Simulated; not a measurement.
Timings for C2H5AlGe: HF and r²SCAN

C2H5AlGe has 9 atoms, and is taken here as neutral and with spin multiplicity 1. A run at the r²SCAN-D4/def2-SVP level (103 basis functions) needed 3.0 s, on 2 threads of an Intel Xeon at 2.5 GHz (Skylake/Cascade Lake).

Neighbour distances include: Ge–C 2.03 Å, Al–C 1.99 Å, C–C 1.34 Å, Ge–H 1.64 Å. Single points, run with an electronic-structure code. Each one ran with 2 threads of an Intel Xeon at 2.5 GHz (Skylake/Cascade Lake).

Method     Basis                     Energy (hartree)  HOMO–LUMO gap (eV)  Wall time  Notes
r²SCAN-D4  def2-SVP (103 functions)  −2398.07397       2.09                3.0 s      no search from other starts
HF         STO-3G (42 functions)     −2368.35745       –                   0.63 s

No cost ratio is given, since the runs differ in settings.

The r²SCAN-D4/def2-SVP run was launched with:
    dft run input.yaml --threads 2 --pin off --max-ram 4350MiB --events-out events.jsonl --progress --plain --runs-dir runs

Each time is the wall time of a single run on a shared host, where other jobs can slow it. The program was a development build of December 2026, and later builds may differ in speed. Unless noted, its times include a search for a lower state from other starts. Results belong to these settings; their convergence is not shown here.
